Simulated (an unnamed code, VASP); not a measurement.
Be2TaN3 at 2 levels of theory: results, times and hardware

The system is a crystal of composition Be2TaN3. A relaxation of cell and atoms at the r²SCAN+rVV10 level (6 atoms, 12×12×4 k mesh) needed 37 min in VASP, with 1 MPI rank on an Intel Xeon.

Starting cell: 6 atoms, space group P-3m1, edges of 2.939, 2.939 and 7.076 Å, angles of 90°, 90° and 120°, 8.82 Å³ per atom. Relaxation of cell and atoms, run with VASP 6.6.1. Settings: plane waves to 660 eV with PAW (Be, N, Ta_pv); a 12×12×4 k mesh; no spin polarisation. r²SCAN+rVV10 took 37 min with 1 MPI rank on an Intel Xeon. Result: relaxed volume 8.97 Å³/atom, gap 0.67 eV.

The time of r²SCAN+rVV10 includes a first relaxation with PBE, which took 5.9 min.

Starting cell: 6 atoms, space group P-3m1, edges of 2.986, 2.986 and 7.310 Å, angles of 90°, 90° and 120°, 9.41 Å³ per atom. Relaxation of cell and atoms, run with the unnamed code. Settings: plane waves to 420 eV with PAW; a 9×9×4 k mesh; no spin polarisation; PBEsol. Result: relaxed volume 8.82 Å³/atom, gap 0.33 eV.

Each step of the r²SCAN+rVV10 run was launched with:
    mpirun -np 1 vasp_std > vasp.out

Times are wall-clock times, each measured once on a host shared with other jobs, which makes it rough. Gaps are read on the k mesh, which can miss the band edges. Results belong to these settings; their convergence is not shown here.
